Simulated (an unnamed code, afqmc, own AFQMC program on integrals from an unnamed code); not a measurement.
AlH2O: results and run times by method

AlH2O has 4 atoms, and is taken here as neutral and with spin multiplicity 2. A run at the CCSD(T)/def2-QZVPP level (187 basis functions) needed 14 s in the unnamed code, on 4 threads of an Arm Neoverse V2.

Neighbour distances: Al–O 1.70 Å, Al–H 1.61 Å, O–H 0.96 Å. Single points, computed with the unnamed code. Settings: unrestricted.

Method    Basis                       Energy (hartree)  Correlation energy (hartree)  Wall time  Hardware                                            Notes
LDA       cc-pVDZ (42 functions)      −317.22897        –                             0.64 s     1 thread, AMD EPYC
PBE       cc-pVDZ (42 functions)      −318.62557        –                             0.91 s     1 thread, AMD EPYC
r²SCAN    cc-pVDZ (42 functions)      −318.78416        –                             2.2 s      1 thread, AMD EPYC
HF        cc-pVDZ (42 functions)      −317.95626        –                             0.89 s     1 thread, AMD EPYC
B3LYP     cc-pVDZ (42 functions)      −318.87024        –                             1.4 s      1 thread, AMD EPYC
PBE0      cc-pVDZ (42 functions)      −318.65112        –                             1.4 s      1 thread, AMD EPYC
ωB97M-V   cc-pVDZ (42 functions)      −318.80136        –                             4.6 s      1 thread, AMD EPYC
B2PLYP    cc-pVDZ (42 functions)      −318.66297        –                             1.5 s      1 thread, AMD EPYC                                  6 frozen orbitals
MP2       cc-pVDZ (42 functions)      −318.19583        −0.23957                      0.31 s     1 thread, AMD EPYC                                  6 frozen orbitals
RPA@PBE   cc-pVDZ (42 functions)      −318.33321        −0.39750                      1.6 s      1 thread, AMD EPYC                                  6 frozen orbitals
CCSD(T)   cc-pVDZ (42 functions)      −318.21642        −0.26016                      2.5 s      1 thread, AMD EPYC                                  6 frozen orbitals
CCSD(T)   def2-TZVPP (101 functions)  −318.33139        −0.32767                      2.4 s      1 × NVIDIA H100 + 2 threads, AMD EPYC 7R13 (Zen 3)  6 frozen orbitals
CCSD(T)   def2-QZVPP (187 functions)  −318.36595        −0.35094                      14 s       4 threads, Arm Neoverse V2                          6 frozen orbitals
CCSDT(Q)  cc-pVDZ (42 functions)      −318.21766        −0.26139                      28 s       1 thread, AMD EPYC                                  6 frozen orbitals
CCSDTQ    STO-3G (16 functions)       −314.03755        −0.07712                      36 s       1 thread, AMD EPYC                                  6 frozen orbitals; density fitting

No ratio to PBE/cc-pVDZ is drawn for the higher levels, because of different hardware or settings or searches for a lower state. CCSDT(Q)/cc-pVDZ lies 1.24 millihartree below CCSD(T)/cc-pVDZ.

The geometry is the same as above. Single point, run with afqmc (an in-house AFQMC program). Settings: cc-pVDZ (42 functions); unrestricted; 11 correlated electrons; integrals made beforehand. AFQMC/HF (phaseless, with the HF trial state; statistical error 2.71 millihartree) result: energy −318.22065 hartree.

The CCSD(T)/def2-QZVPP run was launched with:
    dft run in.yaml --threads 4 --pin off --events-out ev --progress --plain --max-ram 9574MiB

Times are wall-clock times, each measured once on a host shared with other jobs, which makes it rough. Other jobs may have used the GPU too. The times of the unnamed code are those of a development build of December 2026. Unless noted, its times include a search for a lower state from other starts. Results belong to these settings; their convergence is not shown here.
